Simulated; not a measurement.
# Timings for Cu3Cl4: PBE, RPA@PBE and more

Cu3Cl4 has 7 atoms, and is taken here with a charge of −1 and with spin multiplicity 1. A run at the RPA@PBE/def2-TZVPD level (328 basis functions) needed 36 s, on 4 threads of an Intel Xeon at 2.5 GHz, building on an earlier run. Every run below took under a minute.

Neighbour distances: Cu–Cu 2.56 Å, Cu–Cl 2.14 to 2.21 Å. Single points, run with an electronic-structure code. Settings: no search from other starts. Each one ran with 4 threads of an Intel Xeon at 2.5 GHz.

| Method | Basis | Energy (hartree) | Correlation energy (hartree) | HOMO–LUMO gap (eV) | Wall time | Notes |
| --- | --- | --- | --- | --- | --- | --- |
| PBE-D4 | def2-TZVPD (328 functions) | −6761.40974 | – | 3.13 | 16 s | started from an earlier run; also forces |
| r²SCAN-D4 | def2-TZVPD (328 functions) | −6762.72656 | – | 3.52 | 28 s | started from an earlier run |
| HF | STO-3G (90 functions) | −6679.39315 | – | 4.36 | 18 s |  |
| B3LYP-D4 | def2-TZVPD (328 functions) | −6763.08972 | – | 5.03 | 39 s | started from an earlier run |
| PBE0-D4 | def2-TZVPD (328 functions) | −6761.53536 | – | 5.52 | 53 s | started from an earlier run |
| B2PLYP | def2-TZVPD (328 functions) | −6761.44499 | – | – | 52 s | 47 frozen orbitals; started from an earlier run |
| MP2 | def2-TZVPD (328 functions) | −6757.33809 | −2.10018 | – | 43 s | 47 frozen orbitals; started from an earlier run |
| RPA@PBE | def2-TZVPD (328 functions) | −6757.90926 | −2.87158 | – | 36 s | 47 frozen orbitals; started from an earlier run |

No ratio to PBE-D4/def2-TZVPD is drawn for the higher levels, since the runs differ in settings. The highest filled level lies above zero in at least one run, where the extra charge is then held only by the finite basis.

The RPA@PBE/def2-TZVPD run was launched with `dft run in.yaml --threads 4 --pin off --events-out ev --progress --plain --max-ram 4787MiB`.

Times are wall-clock times, each measured once on a shared host, where other jobs can slow it. The times of the program are those of a development build of December 2026. Results belong to these settings; their convergence is not shown here.
